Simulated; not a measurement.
# The cost of calculations on H2SeSO

H2SeSO has 5 atoms, and is taken here as neutral and with spin multiplicity 1. A run at the CCSD(T)/def2-TZVPP level (149 basis functions) finished in 30 s, on 2 threads of an Arm Neoverse V2.

Neighbour distances: Se–S 2.17 Å, S–O 1.65 Å, Se–H 1.48 Å, O–H 0.96 Å. Single points, computed with an electronic-structure code. Settings: def2-TZVPP (149 functions). Hardware for each run: 2 threads of an Arm Neoverse V2.
- PBE-D4: 1.4 s; energy −2875.61018 hartree
- r²SCAN-D4: 3.2 s; energy −2876.13493 hartree
- B3LYP-D4: 2.1 s; energy −2876.26858 hartree
- PBE0-D4: 1.9 s; energy −2875.70995 hartree, HOMO–LUMO gap 6.16 eV
- ωB97M-V: 7.0 s; energy −2876.02772 hartree
- CCSD(T) (15 frozen orbitals): 30 s; energy −2874.17010 hartree, correlation energy −0.74294 hartree

On like hardware and at like settings, r²SCAN-D4 took about 2.4 times as long as PBE-D4, ωB97M-V about 5.2 times and CCSD(T) about 22 times.

The CCSD(T) run was launched with `dft run in.yaml --threads 2 --pin off --events-out ev --progress --plain --max-ram 4352MiB`.

Times are wall-clock times, each measured once on a host shared with other jobs, which makes it rough. The program was a development build of December 2026, and later builds may differ in speed. Unless noted, its times include a search for a lower state from other starts. Results belong to these settings; their convergence is not shown here.
